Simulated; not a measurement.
# The cost of calculations on CHClF

CHClF has 4 atoms, and is taken here with a charge of +1 and with spin multiplicity 1. A run at the CCSD(T)/def2-TZVPP level (118 basis functions) needed 2.6 s, on 2 threads of an Arm Neoverse V2. Every run below took under ten seconds.

Neighbour distances: C–Cl 2.19 Å, C–F 1.20 Å, Cl–H 1.30 Å. Single points, computed with an electronic-structure code. Settings: def2-TZVPP (118 functions). Each one ran with 2 threads of an Arm Neoverse V2.

| Method | Energy (hartree) | Correlation energy (hartree) | HOMO–LUMO gap (eV) | Wall time | Notes |
| --- | --- | --- | --- | --- | --- |
| PBE-D4 | −598.03391 | – | – | 0.55 s |  |
| r²SCAN-D4 | −598.26194 | – | – | 1.4 s |  |
| B3LYP-D4 | −598.37347 | – | – | 0.80 s |  |
| PBE0-D4 | −598.06076 | – | 6.01 | 0.70 s |  |
| ωB97M-V | −598.29766 | – | – | 2.4 s |  |
| CCSD(T) | −597.63716 | −0.61980 | – | 2.6 s | 7 frozen orbitals |

With matching settings and hardware, ωB97M-V took about 1.8 times as long as r²SCAN-D4, and CCSD(T) about 1.9 times. No ratio to r²SCAN-D4 is drawn for B3LYP-D4 or PBE0-D4, because of a very short run.

The CCSD(T) run was launched with `dft run in.yaml --threads 2 --pin off --events-out ev --progress --plain --max-ram 4352MiB`.

Each time is the wall time of a single run on a shared host, where other jobs can slow it. The program was a development build of December 2026, and later builds may differ in speed. Unless noted, its times include a search for a lower state from other starts. Results belong to these settings; their convergence is not shown here.
